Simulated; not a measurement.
# Timings for Ag9: PBE and PBE0

Ag9 has 9 atoms, and is taken here as neutral and with spin multiplicity 2. A run at the PBE0-D4/def2-TZVP level (360 basis functions) took 2.4 min, on 4 threads of an Arm Neoverse N1. Every run below took under five minutes.

Neighbour distances: Ag–Ag 2.67 to 2.94 Å. Single points, computed with an electronic-structure code. Settings: unrestricted; no search from other starts; core potential.

| Method | Basis | Energy (hartree) | Wall time | Hardware |
| --- | --- | --- | --- | --- |
| PBE-D4 | def2-SVP (279 functions) | −1323.04547 | 23 s | 4 threads, Intel Xeon Platinum 8259CL (Cascade Lake) |
| PBE0-D4 | def2-TZVP (360 functions) | −1323.18977 | 2.4 min | 4 threads, Arm Neoverse N1 |

No cost ratio is given, since the runs differ in hardware and settings.

The PBE0-D4/def2-TZVP run was launched with `dft run in.yaml --threads 4 --pin off --events-out ev --progress --plain --max-ram 8704MiB`.

Times are wall-clock times, each measured once on a host shared with other jobs, which makes it rough. The times of the program are those of a development build of December 2026. The results hold for the settings shown, and need not be converged.
